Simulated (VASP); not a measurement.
Timings for CaBr: LDA, r²SCAN and more

The system is a crystal of composition CaBr. A relaxation of cell and atoms at the r²SCAN-D4 level (2 atoms, 9×9×7 k mesh) finished in 9.5 min in VASP, with 1 MPI rank on an Intel Xeon. Every run below took under ten minutes.

Starting cell: 2 atoms, space group P-6m2, edges of 3.917, 3.917 and 4.341 Å, angles of 90°, 90° and 120°, 28.84 Å³ per atom. Relaxations of cell and atoms, computed with VASP 6.6.1. Settings: a 9×9×7 k mesh; no spin polarisation. Each run used 1 MPI rank on an Intel Xeon.

Method     Basis                    Relaxed volume (Å³/atom)  Gap (eV)  Wall time
LDA        PAW (Br, Ca_sv), 500 eV  25.04                     none      67 s
PBEsol     PAW (Br, Ca_sv), 500 eV  26.91                     none      90 s
r²SCAN-D4  PAW (Br, Ca_sv), 550 eV  28.00                     none      9.5 min

No ratio to LDA is drawn for r²SCAN-D4, since the runs differ in settings. The time of r²SCAN-D4 includes a first relaxation with PBE, which took 70 s.

Each step of the r²SCAN-D4 run was launched with:
    mpirun -np 1 vasp_std > vasp.out

Each time is the wall time of a single run on a shared host, where other jobs can slow it. Results belong to these settings; their convergence is not shown here.
